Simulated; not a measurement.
# Timings for C2H9AlO: LDA, CCSD(T) and more

C2H9AlO (SMILES [CH3][AlH-]([CH3])[OH2+]) has 13 atoms, and is taken here as neutral and with spin multiplicity 1. A run at the CCSD(T)/def2-QZVPP level (511 basis functions) needed 66 s, on one NVIDIA H100 GPU and 2 threads of an AMD EPYC 7R13 (Zen 3). Every run below took under five minutes.

Neighbour distances include: Al–O 2.05 Å, Al–C 1.96 to 1.97 Å, Al–H 1.61 Å, O–H 0.96 Å. Single points, run with an electronic-structure code.

| Method | Basis | Energy (hartree) | Correlation energy (hartree) | HOMO–LUMO gap (eV) | Dipole (D) | Wall time | Hardware | Notes |
| --- | --- | --- | --- | --- | --- | --- | --- | --- |
| LDA | def2-TZVPP (261 functions) | −396.98335 | – | 4.49 | – | 2.0 s | 2 threads, AMD EPYC 7R13 (Zen 3) |  |
| revPBE-D4 | def2-TZVPP (261 functions) | −399.29762 | – | 4.54 | – | 3.1 s | 2 threads, AMD EPYC 7R13 (Zen 3) |  |
| B97M-V | def2-TZVPP (261 functions) | −399.30766 | – | 5.12 | – | 11 s | 2 threads, AMD EPYC 7R13 (Zen 3) |  |
| r²SCAN-D4 | def2-TZVPP (261 functions) | −399.26735 | – | 5.44 | 4.06 | 6.0 s | 2 threads, AMD EPYC 7R13 (Zen 3) | also forces |
| BHLYP-D4 | def2-TZVPP (261 functions) | −399.30121 | – | 8.50 | – | 4.4 s | 2 threads, AMD EPYC 7R13 (Zen 3) |  |
| HSE06-D4 | def2-TZVPP (261 functions) | −399.07241 | – | 5.90 | – | 4.5 s | 2 threads, AMD EPYC 7R13 (Zen 3) |  |
| PBE0-D4 | def2-TZVPP (261 functions) | −399.08819 | – | 6.67 | – | 4.2 s | 2 threads, AMD EPYC 7R13 (Zen 3) |  |
| PBE-QIDH | def2-TZVPP (261 functions) | −398.97757 | – | – | – | 8.5 s | 2 threads, AMD EPYC 7R13 (Zen 3) | 8 frozen orbitals |
| RPA@PBE | def2-TZVPP (261 functions) | −399.02285 | −1.20977 | – | – | 8.0 s | 2 threads, AMD EPYC 7R13 (Zen 3) | 8 frozen orbitals |
| CCSD(T) | cc-pV(D+d)Z (110 functions) | −398.43558 | −0.64536 | – | – | 8.0 s | 2 threads, AMD EPYC 7R13 (Zen 3) | 8 frozen orbitals |
| CCSD(T) | def2-QZVPP (511 functions) | −398.70027 | −0.83063 | – | – | 66 s | 1 × NVIDIA H100 + 2 threads, AMD EPYC 7R13 (Zen 3) | 8 frozen orbitals |

On like hardware and at like settings, B97M-V/def2-TZVPP took about 3.4 times as long as revPBE-D4/def2-TZVPP, PBE0-D4/def2-TZVPP about 1.4 times and PBE-QIDH/def2-TZVPP about 2.7 times. No ratio to revPBE-D4/def2-TZVPP is drawn for some of the others, because of different hardware or settings or possibly different loads on the hosts.

The CCSD(T)/def2-QZVPP run was launched with `dft run in.yaml --threads 2 --pin off --events-out ev --progress --plain --max-ram 32768MiB --backend cuda --devices 0, --max-vram 18GiB`.

Times are wall-clock times, each measured once on a shared host, where other jobs can slow it. Other jobs may have used the GPU too. The times of the program are those of a development build of December 2026. Unless noted, its times include a search for a lower state from other starts. Results belong to these settings; their convergence is not shown here.
